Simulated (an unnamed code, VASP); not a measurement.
# What PBE0 cost for CuPbAsS3

The system is a periodic cell of composition CuPbAsS3. A run at the PBE0 level (24 atoms, 4×2×2 k mesh) needed 13 min in the unnamed code, on 6 threads of an Arm Neoverse V1.

Cell: 24 atoms, space group Pmn2_1, edges of 7.614, 8.147 and 8.956 Å, angles of 90°, 23.15 Å³ per atom. Single points with forces, stress, DOS, Bader charges, populations and fields on a grid, computed with the unnamed code. Settings: no spin polarisation. Each run used 6 threads of an Arm Neoverse V1.

| Method | Basis | k mesh | Gap (eV) | Pressure (GPa) | Largest force (eV/Å) | Wall time | Notes |
| --- | --- | --- | --- | --- | --- | --- | --- |
| r²SCAN | PAW (an earlier set), 500 eV | 4×4×4 | 1.07 | 0.0 | 0.005 | 8.8 min | also bands on a path |
| PBE0 | PAW (an earlier set), 420 eV | 4×2×2 | 2.39 | 0.1 | 0.409 | 13 min |  |

No ratio is drawn from the two times, since the runs differ in settings.

Starting cell: 24 atoms, space group Pmn2_1, edges of 7.634, 8.076 and 8.737 Å, angles of 90°, 22.44 Å³ per atom. Relaxation of cell and atoms, computed with the unnamed code. Settings: plane waves to 500 eV with PAW (an earlier set); a 4×4×4 k mesh; no spin polarisation. r²SCAN took 18 min on 6 threads of an Arm Neoverse V1. Result: relaxed volume 23.15 Å³/atom, gap 1.07 eV.

Another cell: 24 atoms, space group Pmn2_1, edges of 7.704, 8.169 and 8.907 Å, angles of 90°, 23.36 Å³ per atom. Single point with forces, stress and field gradients, computed with VASP 6.6.1. Settings: plane waves to 520 eV with PAW (As, Cu, Pb_d, S); a 4×4×3 k mesh; no spin polarisation; LDA on one NVIDIA H100 GPU and 4 MPI ranks on an AMD EPYC 7R13 (Zen 3). Result: gap 0.72 eV, pressure −4.5 GPa, largest force 0.353 eV/Å.

A busy host probably lengthened the run of LDA.

The PBE0 run was launched with `dft run input.yaml --threads 6 --pin off --max-ram 14336MiB --backend cpu --events-out ev --progress --plain --runs-dir out`.

Each time is the wall time of a single run on a host shared with other jobs, which makes it rough. The unnamed code was a development build of December 2026, and later builds may differ in speed. Gaps are read on the k mesh, which can miss the band edges. The results hold for the settings shown, and need not be converged.
